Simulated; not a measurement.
# PdAg2P2O7: results and run times by method

The system is a periodic cell of composition PdAg2P2O7. A run at the HSE06 level (24 atoms, 2×2×2 k mesh) finished in 3.3 min, on 6 threads of an Intel Xeon 6975P-C (Granite Rapids). Every run below took under five minutes.

Cell: 24 atoms, space group C2/c, edges of 8.594, 8.594 and 8.533 Å, angles of 118.7°, 118.7° and 37.8°, 13.87 Å³ per atom. Single points with forces, stress, DOS, Bader charges, populations and fields on a grid, computed with an electronic-structure code. Settings: no spin polarisation. Each one ran with 6 threads of an Intel Xeon 6975P-C (Granite Rapids).
- r²SCAN (plane waves to 500 eV with PAW (an earlier set); 4×4×4 mesh; also bands on a path): 93 s; gap 1.56 eV, pressure 0.0 GPa, largest force 0.006 eV/Å
- HSE06 (plane waves to 420 eV with PAW (an earlier set); 2×2×2 mesh; also bands on a path): 3.3 min; gap 3.13 eV, pressure 0.1 GPa, largest force 0.364 eV/Å
- PBE0 (plane waves to 420 eV with PAW (an earlier set); 2×2×2 mesh): 1.7 min; gap 3.91 eV, pressure 0.0 GPa, largest force 0.376 eV/Å

No ratio to r²SCAN is drawn for HSE06 or PBE0, since the runs differ in settings.

Starting cell: 24 atoms, space group C2/c, edges of 8.373, 8.373 and 8.187 Å, angles of 115°, 115° and 39.9°, 13.71 Å³ per atom. Relaxation of cell and atoms, computed with an electronic-structure code. Settings: plane waves to 500 eV with PAW (an earlier set); a 2×2×2 k mesh; no spin polarisation. r²SCAN took 1.7 min on 6 threads of an Intel Xeon 6975P-C (Granite Rapids). Result: relaxed volume 13.87 Å³/atom, gap 1.55 eV.

The HSE06 run was launched with `dft run input.yaml --threads 6 --pin off --max-ram 14336MiB --backend cpu --events-out ev --progress --plain --runs-dir out`.

Each time is the wall time of a single run on a host shared with other jobs, which makes it rough. The times of the program are those of a development build of December 2026. Gaps are read on the k mesh, which can miss the band edges. Results belong to these settings; their convergence is not shown here.
